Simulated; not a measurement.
# What PBE and CCSD(T) cost for NaAlH

NaAlH has 3 atoms, and is taken here as neutral and with spin multiplicity 4, which need not be its ground state. A run at the CCSD(T)/def2-QZVPP level (158 basis functions) took 66 s, on 4 threads of an Arm Neoverse N1. Every run below took under five minutes.

Neighbour distances: Na–Al 2.98 Å, Al–H 1.64 Å. Single points, computed with an electronic-structure code. Settings: def2-QZVPP (158 functions); unrestricted.

| Method | Energy (hartree) | Correlation energy (hartree) | Wall time | Hardware | Notes |
| --- | --- | --- | --- | --- | --- |
| BLYP | −405.22408 | – | 21 s | 1 thread, Arm Neoverse N1 |  |
| PBE | −404.97251 | – | 20 s | 1 thread, Arm Neoverse N1 |  |
| B97M-V | −405.12285 | – | 80 s | 1 thread, Arm Neoverse N1 |  |
| r²SCAN | −405.17048 | – | 33 s | 1 thread, Arm Neoverse N1 |  |
| HF | −404.28705 | – | 14 s | 1 thread, Arm Neoverse N1 |  |
| B3LYP | −405.25538 | – | 22 s | 1 thread, Arm Neoverse N1 |  |
| PBE0 | −405.00783 | – | 18 s | 1 thread, Arm Neoverse N1 |  |
| ωB97M-V | −405.16881 | – | 41 s | 1 thread, Arm Neoverse N1 |  |
| B2PLYP | −404.97731 | – | 21 s | 1 thread, Arm Neoverse N1 | 10 frozen orbitals |
| CCSD(T) | −404.36092 | −0.07385 | 66 s | 4 threads, Arm Neoverse N1 | 10 frozen orbitals |

No ratio to PBE is drawn for the higher levels, because of different hardware or searches for a lower state.

The CCSD(T) run was launched with `dft run in.yaml --threads 4 --pin off --events-out ev --progress --plain --max-ram 9574MiB`.

Times are wall-clock times, each measured once on a host shared with other jobs, which makes it rough. The times of the program are those of a development build of December 2026. Unless noted, its times include a search for a lower state from other starts. Results belong to these settings; their convergence is not shown here.
